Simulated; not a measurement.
# How long does HSE06 take for Sn15HSe16?

The system is a supercell of composition Sn15HSe16 with a charge of +1 per cell. A run at the HSE06 level (32 atoms, 1×1×1 shifted k mesh) needed 32 s, on one NVIDIA H100 GPU and 2 threads of an AMD EPYC 7R13 (Zen 3), building on an earlier run. Every run below took under a minute.

Cell: 32 atoms, edges of 11.812, 8.416 and 9.117 Å, angles of 90°, 28.32 Å³ per atom. Single points with forces, run with an electronic-structure code. Settings: a 1×1×1 shifted k mesh; no spin polarisation. Each one ran with one NVIDIA H100 GPU and 2 threads of an AMD EPYC 7R13 (Zen 3).

| Method | Basis | Gap (eV) | Largest force (eV/Å) | Wall time | Notes |
| --- | --- | --- | --- | --- | --- |
| PBE | PAW (an earlier set), 420 eV | 0.97 | 0.015 | 10 s | started from an earlier run; also populations and analysis of states |
| r²SCAN | PAW (an earlier set), 500 eV | 1.14 | 0.339 | 9.9 s |  |
| HSE06 | PAW (an earlier set), 420 eV | – | 0.373 | 32 s | started from an earlier run; also populations and analysis of states |

No ratio to PBE is drawn for r²SCAN or HSE06, because of different settings or a start from an earlier run. At one k point in this cell, the results of HSE06 may be off. A busy host probably lengthened the runs of PBE and r²SCAN.

Times are wall-clock times, each measured once on a host shared with other jobs, which makes it rough. Other jobs may have used the GPU too. The program was a development build of December 2026, and later builds may differ in speed. Gaps lie between the cell's highest filled and lowest empty level on the k mesh. The 1×1×1 mesh is coarse, and a denser one would cost more. The results hold for the settings shown, and need not be converged.
